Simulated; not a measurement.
# What LDA and CCSD(T) cost for C2H7ClOSi

C2H7ClOSi (SMILES C[SiH](O)CCl) has 12 atoms, and is taken here as neutral and with spin multiplicity 1. A run at the CCSD(T)/def2-TZVPP level (275 basis functions) needed 4.1 min, on 4 threads of an Arm Neoverse V1. Every run below took under five minutes.

Neighbour distances include: C–Cl 1.80 Å, Si–O 1.65 Å, Si–C 1.86 to 1.89 Å, Si–H 1.49 Å. Single points, computed with an electronic-structure code. Each run used 4 threads of an Arm Neoverse V1.

| Method | Basis | Energy (hartree) | Correlation energy (hartree) | HOMO–LUMO gap (eV) | Dipole (D) | Wall time | Notes |
| --- | --- | --- | --- | --- | --- | --- | --- |
| LDA | def2-TZVPP (275 functions) | −901.54646 | – | 5.72 | – | 1.6 s |  |
| revPBE-D4 | def2-TZVPP (275 functions) | −905.32884 | – | 5.86 | – | 2.3 s |  |
| B97M-V | def2-TZVPP (275 functions) | −905.28577 | – | 6.51 | – | 12 s |  |
| r²SCAN-D4 | def2-TZVPP (275 functions) | −905.35931 | – | 6.43 | 1.09 | 6.0 s | also forces |
| HSE06-D4 | def2-TZVPP (275 functions) | −905.03137 | – | 7.43 | – | 4.2 s |  |
| PBE0-D4 | def2-TZVPP (275 functions) | −905.05477 | – | 8.22 | – | 3.8 s |  |
| r²SCANh-D4 | def2-TZVPP (275 functions) | −905.34962 | – | 7.31 | – | 7.0 s |  |
| B2PLYP | def2-TZVPP (275 functions) | −905.12385 | – | – | – | 7.0 s | 13 frozen orbitals |
| MP2 | def2-QZVPP (521 functions) | −904.27339 | −0.97752 | – | – | 29 s | 13 frozen orbitals |
| RPA@PBE | def2-TZVPP (275 functions) | −904.70955 | −1.50135 | – | – | 6.5 s | 13 frozen orbitals |
| CCSD(T) | def2-TZVPP (275 functions) | −904.26285 | −0.99646 | – | – | 4.1 min | 13 frozen orbitals |

At the same numerical settings on the same kind of machine, B2PLYP/def2-TZVPP took about 4.5 times as long as LDA/def2-TZVPP, RPA@PBE/def2-TZVPP about 4.2 times and CCSD(T)/def2-TZVPP about 160 times. No ratio to LDA/def2-TZVPP is drawn for r²SCAN-D4/def2-TZVPP or MP2/def2-QZVPP, since the runs differ in settings.

The CCSD(T)/def2-TZVPP run was launched with `dft run in.yaml --threads 4 --pin off --events-out ev --progress --plain --max-ram 10444MiB`.

Each time is the wall time of a single run on a shared host, where other jobs can slow it. The program was a development build of December 2026, and later builds may differ in speed. Unless noted, its times include a search for a lower state from other starts. The results hold for the settings shown, and need not be converged.
